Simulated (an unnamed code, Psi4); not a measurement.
# What PBE and CCSDT(Q) cost for InBr3

InBr3 has 4 atoms, and is taken here with a charge of +1 and with spin multiplicity 2. A run at the CCSDT(Q)/STO-3G level (81 basis functions) took 2.8 min in the unnamed code, on 1 thread of an Arm Neoverse V1.

Neighbour distances: In–Br 2.44 Å. Single points, run with the unnamed code. Settings: unrestricted.

| Method | Basis | Energy (hartree) | Correlation energy (hartree) | Wall time | Hardware | Notes |
| --- | --- | --- | --- | --- | --- | --- |
| PBE-D4 | def2-TZVPP | −7911.25364 | – | 85 s | 4 threads, Arm Neoverse N1 | core potential |
| r²SCAN-D4 | def2-TZVPP | −7912.42726 | – | 3.5 min | 4 threads, Arm Neoverse N1 | core potential |
| B3LYP-D4 | def2-TZVPP | −7912.54758 | – | 2.9 min | 4 threads, Arm Neoverse N1 | core potential |
| PBE0-D4 | def2-TZVPP | −7911.50113 | – | 3.5 min | 4 threads, Arm Neoverse N1 | core potential |
| ωB97M-V | def2-TZVPP | −7911.89214 | – | 2.3 min | 4 threads, Arm Neoverse N1 | core potential |
| B2PLYP | def2-TZVPP | −7911.01313 | – | 1.7 min | 4 threads, Arm Neoverse N1 | 31 frozen orbitals; core potential |
| MP2 | STO-3G (81 functions) | −13316.88458 | −0.03371 | 75 s | 1 thread, Arm Neoverse V1 | 45 frozen orbitals |
| CCSD(T) | STO-3G (81 functions) | −13316.89923 | −0.04835 | 77 s | 1 thread, Arm Neoverse V1 | 45 frozen orbitals |
| CCSDT | STO-3G (81 functions) | −13316.90123 | −0.05035 | 2.0 min | 1 thread, Arm Neoverse V1 | 45 frozen orbitals |
| CCSDT(Q) | STO-3G (81 functions) | −13316.90234 | −0.05145 | 2.8 min | 1 thread, Arm Neoverse V1 | 45 frozen orbitals |

No ratio to PBE-D4/def2-TZVPP is drawn for the higher levels, because of different hardware or settings or searches for a lower state. CCSDT(Q)/STO-3G lies 3.11 millihartree below CCSD(T)/STO-3G. The T1 diagnostic reaches 0.070, so coupled cluster is less dependable here than usual.

The geometry is the same as above. Single points, run with Psi4 1.11. Settings: def2-SVP (122 functions); unrestricted; core potential.

| Method | Energy (hartree) | Correlation energy (hartree) | Notes |
| --- | --- | --- | --- |
| PBE | −7910.30169 | – | also forces |
| r²SCAN | −7911.50068 | – | also forces |
| HF | −7905.28452 | – | also forces |
| B3LYP | −7911.58980 | – | also forces |
| B2PLYP | −7909.96652 | – | 31 frozen orbitals; density fitting for correlation |
| MP2 | −7906.05650 | −0.77199 | 31 frozen orbitals |
| MP3 | −7906.05465 | −0.77013 | 31 frozen orbitals |

No ratio to PBE is drawn for the higher levels, since the runs differ in hardware or settings.

The CCSDT(Q)/STO-3G run was launched with `dft run run.yaml --threads 1 --pin off --max-ram 3480MiB --events-out events.jsonl --progress --plain --runs-dir runs`.

Times are wall-clock times, each measured once on a host shared with other jobs, which makes it rough. The times of the unnamed code are those of a development build of December 2026. Unless noted, its times include a search for a lower state from other starts. The results hold for the settings shown, and need not be converged.
